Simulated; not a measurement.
# Timings for C6H4ClF: HF and r²SCAN

C6H4ClF (SMILES FC1=CC2C=C(Cl)C12) has 12 atoms, and is taken here as neutral and with spin multiplicity 1. A run at the r²SCAN-D4/def2-SVP level (136 basis functions) took 3.3 s, on 4 threads of an Arm Neoverse N1. Every run below took under ten seconds.

Neighbour distances: C–Cl 1.70 Å, C–F 1.33 Å, C–C 1.33 to 1.56 Å, C–H 1.07 to 1.08 Å. Single points, run with an electronic-structure code. Each run used 4 threads of an Arm Neoverse N1.
- r²SCAN-D4 (def2-SVP, 136 functions; no search from other starts): 3.3 s; energy −790.36439 hartree
- HF (STO-3G, 48 functions): 0.30 s; energy −779.23743 hartree

No ratio is drawn from the two times, since the runs differ in settings.

The r²SCAN-D4/def2-SVP run was launched with `dft run input.yaml --threads 4 --pin off --max-ram 7830MiB --events-out events.jsonl --progress --plain --runs-dir runs`.

Times are wall-clock times, each measured once on a shared host, where other jobs can slow it. The program was a development build of December 2026, and later builds may differ in speed. Unless noted, its times include a search for a lower state from other starts. Results belong to these settings; their convergence is not shown here.
